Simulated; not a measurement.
Timings for Lu2SiO5: PBE, r²SCAN and more

The system is a periodic cell of composition Lu2SiO5. A relaxation of cell and atoms at the r²SCAN level (32 atoms, 4×4×4 k mesh) finished in 3.2 min, on 8 threads of an Intel Xeon 6975P-C (Granite Rapids).

Starting cell: 32 atoms, space group C2/c, edges of 7.921, 7.921 and 10.377 Å, angles of 118.6°, 118.6° and 50.2°, 13.26 Å³ per atom. Relaxations of cell and atoms, computed with an electronic-structure code. Settings: a 4×4×4 k mesh; no spin polarisation. Hardware for each run: 8 threads of an Intel Xeon 6975P-C (Granite Rapids).

Method      Basis        Relaxed volume (Å³/atom)  Gap (eV)  Wall time
LDA         PAW, 420 eV  12.23                     4.45      3.3 min
PBE-D3(BJ)  PAW, 420 eV  12.94                     4.49      2.5 min
r²SCAN      PAW, 500 eV  12.80                     5.03      3.2 min

No ratio to PBE-D3(BJ) is drawn for r²SCAN, since the runs differ in settings.

The r²SCAN run was launched with:
    dft run input.yaml --threads 8 --pin off --max-ram 22528MiB --backend cpu --events-out ev --progress --plain --runs-dir out

Times are wall-clock times, each measured once on a host shared with other jobs, which makes it rough. The times of the program are those of a development build of December 2026. Gaps are read on the k mesh, which can miss the band edges. Results belong to these settings; their convergence is not shown here.
